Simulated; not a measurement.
# AlP2H: results and run times by method

AlP2H has 4 atoms, and is taken here with a charge of +1 and with spin multiplicity 4, which need not be its ground state. A run at the CCSDTQ/STO-3G level (28 basis functions) finished in 46 s, on 1 thread of an Arm Neoverse V1. Every run below took under five minutes.

Neighbour distances: Al–P 2.19 to 2.24 Å, P–H 1.44 Å. Single points, run with an electronic-structure code. Each one ran with 1 thread of an Arm Neoverse V1.

| Method | Basis | Energy (hartree) | Correlation energy (hartree) | Wall time | Notes |
| --- | --- | --- | --- | --- | --- |
| PBE | cc-pVDZ (59 functions) | −924.92625 | – | 3.0 s | unrestricted |
| r²SCAN | cc-pVDZ (59 functions) | −925.29846 | – | 7.5 s | unrestricted |
| HF | cc-pVDZ (59 functions) | −923.69924 | – | 1.9 s | unrestricted |
| B3LYP | cc-pVDZ (59 functions) | −925.43308 | – | 3.5 s | unrestricted |
| PBE0 | cc-pVDZ (59 functions) | −925.00999 | – | 3.3 s | unrestricted |
| ωB97M-V | cc-pVDZ (59 functions) | −925.32308 | – | 16 s | unrestricted |
| B2PLYP | cc-pVDZ (59 functions) | −924.99937 | – | 3.9 s | 15 frozen orbitals; unrestricted |
| RPA@PBE | cc-pVDZ (59 functions) | −924.08865 | −0.41516 | 6.0 s | 15 frozen orbitals; unrestricted |
| CCSD(T) | cc-pVDZ (59 functions) | −923.95931 | −0.26007 | 6.0 s | 15 frozen orbitals; unrestricted |
| CCSDT(Q) | cc-pVDZ (59 functions) | −923.96181 | −0.26257 | 2.0 min | 15 frozen orbitals; unrestricted |
| CCSDTQ | STO-3G (28 functions) | −913.34185 | −0.08955 | 46 s | 15 frozen orbitals; restricted open-shell |

No ratio to PBE/cc-pVDZ is drawn for the higher levels, because of different settings or searches for a lower state. CCSDT(Q)/cc-pVDZ lies 2.50 millihartree below CCSD(T)/cc-pVDZ.

The CCSDTQ/STO-3G run was launched with `dft run in.yaml --threads 1 --pin off --events-out ev --progress --plain --max-ram 2393MiB`.

Each time is the wall time of a single run on a host shared with other jobs, which makes it rough. The program was a development build of December 2026, and later builds may differ in speed. Unless noted, its times include a search for a lower state from other starts. The results hold for the settings shown, and need not be converged.
